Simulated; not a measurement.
# How long does CCSD(T) take for WO4?

WO4 has 5 atoms, and is taken here with a charge of −1 and with spin multiplicity 2. A run at the CCSD(T)/def2-SVPD level (127 basis functions) took 69 s, on 4 threads of an AMD EPYC 7B13 (Zen 3), building on an earlier run.

Neighbour distances: W–O 1.77 to 1.98 Å, O–O 1.48 Å. Single points, run with an electronic-structure code. Settings: unrestricted; no search from other starts; core potential; started from an earlier run. Hardware for each run: 4 threads of an AMD EPYC 7B13 (Zen 3).

| Method | Basis | Energy (hartree) | Correlation energy (hartree) | Wall time | Notes |
| --- | --- | --- | --- | --- | --- |
| PBE-D4 | def2-TZVPD (203 functions) | −368.04400 | – | 2.8 s | also forces |
| r²SCAN-D4 | def2-TZVPD (203 functions) | −368.18211 | – | 4.9 s |  |
| HF | def2-TZVPD (203 functions) | −366.04139 | – | 4.8 s |  |
| PBE0-D4 | def2-TZVPD (203 functions) | −367.94066 | – | 4.0 s |  |
| ωB97M-V | def2-TZVPD (203 functions) | −368.09753 | – | 9.0 s |  |
| MP2 | def2-TZVPD (203 functions) | −367.43598 | −1.39458 | 3.7 s | 4 frozen orbitals |
| RPA@PBE | def2-TZVPD (203 functions) | −367.92632 | −1.98889 | 5.5 s | 4 frozen orbitals |
| CCSD(T) | def2-SVPD (127 functions) | −366.83919 | −1.18281 | 69 s | 4 frozen orbitals |

No ratio to PBE-D4/def2-TZVPD is drawn for the higher levels, since the runs differ in settings.

The CCSD(T)/def2-SVPD run was launched with `dft run in.yaml --threads 4 --pin off --events-out ev --progress --plain --max-ram 4787MiB`.

Each time is the wall time of a single run on a shared host, where other jobs can slow it. The times of the program are those of a development build of December 2026. The results hold for the settings shown, and need not be converged.
